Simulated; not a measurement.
# How long does CCSD(T) take for C7H3N2P?

C7H3N2P (SMILES N#Cc1ccc(C#N)pc1) has 13 atoms, and is taken here as neutral and with spin multiplicity 1. A run at the CCSD(T)/def2-SVP level (159 basis functions) took 97 s, on 2 threads of an Arm Neoverse V2. Every run below took under five minutes.

Neighbour distances: C–P 1.74 to 1.77 Å, C–N 1.16 Å, C–C 1.39 to 1.44 Å, C–H 1.09 Å. Single points, run with an electronic-structure code. Each one ran with 2 threads of an Arm Neoverse V2.

| Method | Basis | Energy (hartree) | Correlation energy (hartree) | Wall time | Notes |
| --- | --- | --- | --- | --- | --- |
| MP2 | def2-TZVPP (363 functions) | −718.15413 | −1.58710 | 25 s | 14 frozen orbitals |
| CCSD(T) | def2-SVP (159 functions) | −717.43261 | −1.40672 | 97 s | 14 frozen orbitals |

No ratio is drawn from the two times, since the runs differ in settings.

Another geometry was used too. Neighbour distances: C–P 1.73 to 1.76 Å, C–N 1.15 Å, C–C 1.38 to 1.42 Å, C–H 1.08 Å. Single point, run with an electronic-structure code. Settings: def2-SVP (159 functions); no search from other starts. r²SCAN-D4 took 4.2 s on 2 threads of an Arm Neoverse V2. Result: energy −718.72959 hartree, HOMO–LUMO gap 3.64 eV.

The CCSD(T)/def2-SVP run was launched with `dft run input.yaml --threads 2 --pin off --max-ram 5220MiB --events-out events.jsonl --progress --plain --runs-dir runs`.

Times are wall-clock times, each measured once on a host shared with other jobs, which makes it rough. The times of the program are those of a development build of December 2026. Unless noted, its times include a search for a lower state from other starts. The results hold for the settings shown, and need not be converged.
